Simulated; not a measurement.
# The cost of calculations on C4H13GeN

C4H13GeN has 19 atoms, and is taken here as neutral and with spin multiplicity 3, which need not be its ground state. A run at the PBE0-D4/def2-TZVP level (281 basis functions) needed 63 s, on 4 threads of an AMD EPYC.

Neighbour distances include: Ge–N 1.84 Å, C–N 1.47 Å, C–C 1.53 to 1.54 Å, Ge–H 1.54 to 1.55 Å. Single points, computed with an electronic-structure code. Settings: def2-TZVP (281 functions); unrestricted; no search from other starts. Each one ran with 4 threads of an AMD EPYC.
- PBE-D4 (started from an earlier run): 23 s; energy −2291.29207 hartree
- r²SCAN-D4 (started from an earlier run): 41 s; energy −2291.75519 hartree
- PBE0-D4: 63 s; energy −2291.37444 hartree

No ratio to PBE-D4 is drawn for r²SCAN-D4 or PBE0-D4, because of different settings or a start from an earlier run.

The PBE0-D4 run was launched with `dft run in.yaml --threads 4 --pin off --events-out ev --progress --plain --max-ram 4787MiB`.

Each time is the wall time of a single run on a shared host, where other jobs can slow it. The times of the program are those of a development build of December 2026. Results belong to these settings; their convergence is not shown here.
